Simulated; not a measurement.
Timings for MoH2O3Cl2: r²SCAN and ωB97

MoH2O3Cl2 (SMILES [O]=[Mo]([OH])([OH])([Cl])[Cl]) has 8 atoms, and is taken here as neutral and with spin multiplicity 3, which need not be its ground state. A run at the ωB97/def2-SVPD level (173 basis functions) took 2.6 min, on 4 threads of an Arm Neoverse V2. Every run below took under five minutes.

Neighbour distances: Mo–Cl 2.27 to 2.33 Å, Mo–O 1.65 to 1.90 Å, O–H 0.96 Å. Single point, computed with an electronic-structure code. Settings: def2-SVPD (173 functions); unrestricted; core potential. ωB97 took 2.6 min on 4 threads of an Arm Neoverse V2. Result: energy −1215.05455 hartree.

Another geometry was used too. Neighbour distances: Mo–Cl 2.30 to 2.35 Å, Mo–O 1.66 to 1.90 Å, O–H 0.97 Å. Single point, computed with an electronic-structure code. Settings: def2-SVP (119 functions); unrestricted; no search from other starts; core potential. r²SCAN-D4 took 7.5 s on 2 threads of an Arm Neoverse V1. Result: energy −1215.00407 hartree.

The ωB97/def2-SVPD run was launched with:
    dft run in.yaml --threads 4 --pin off --events-out ev --progress --plain --max-ram 11315MiB

Times are wall-clock times, each measured once on a host shared with other jobs, which makes it rough. The times of the program are those of a development build of December 2026. Unless noted, its times include a search for a lower state from other starts. Results belong to these settings; their convergence is not shown here.
